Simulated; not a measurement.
C2H4BBrO: results and run times by method

C2H4BBrO (SMILES BC(Br)=CO) has 9 atoms, and is taken here as neutral and with spin multiplicity 1. A run at the CCSD(T)/def2-TZVPP level (228 basis functions) took 1.7 min, on 4 threads of an Intel Xeon Platinum 8259CL (Cascade Lake). Every run below took under five minutes.

Neighbour distances include: C–Br 1.91 Å, C–O 1.31 Å, C–C 1.35 Å, B–C 1.50 Å. Single points, run with an electronic-structure code. Each one ran with 4 threads of an Intel Xeon Platinum 8259CL (Cascade Lake).

Method     Basis                       Energy (hartree)  Correlation energy (hartree)  HOMO–LUMO gap (eV)  Dipole (D)  Wall time  Notes
PBE-D4     def2-TZVPP (228 functions)  −2752.29018       –                             3.48                1.45        2.3 s      also forces
r²SCAN-D4  def2-TZVPP (228 functions)  −2752.77867       –                             3.90                1.40        3.7 s      also forces
B3LYP-D4   def2-TZVPP (228 functions)  −2752.94138       –                             5.05                1.28        4.1 s      also forces
PBE0-D4    def2-TZVPP (228 functions)  −2752.38902       –                             5.47                –           2.8 s
ωB97X-V    def2-TZVPP (228 functions)  −2752.60077       –                             9.83                –           7.0 s
B2PLYP     def2-TZVPP (228 functions)  −2752.36412       –                             –                   –           6.0 s      13 frozen orbitals
MP2        def2-QZVPP (437 functions)  −2751.42493       −1.29666                      –                   –           21 s       13 frozen orbitals
CCSD(T)    def2-TZVPP (228 functions)  −2751.07039       −0.99947                      –                   –           1.7 min    13 frozen orbitals

On like hardware and at like settings, r²SCAN-D4/def2-TZVPP took about 1.6 times as long as PBE-D4/def2-TZVPP, and B3LYP-D4/def2-TZVPP about 1.8 times. No ratio to PBE-D4/def2-TZVPP is drawn for the other higher levels, since the runs differ in settings.

The CCSD(T)/def2-TZVPP run was launched with:
    dft run in.yaml --threads 4 --pin off --events-out ev --progress --plain --max-ram 10444MiB

Each time is the wall time of a single run on a host shared with other jobs, which makes it rough. The program was a development build of December 2026, and later builds may differ in speed. Unless noted, its times include a search for a lower state from other starts. Results belong to these settings; their convergence is not shown here.
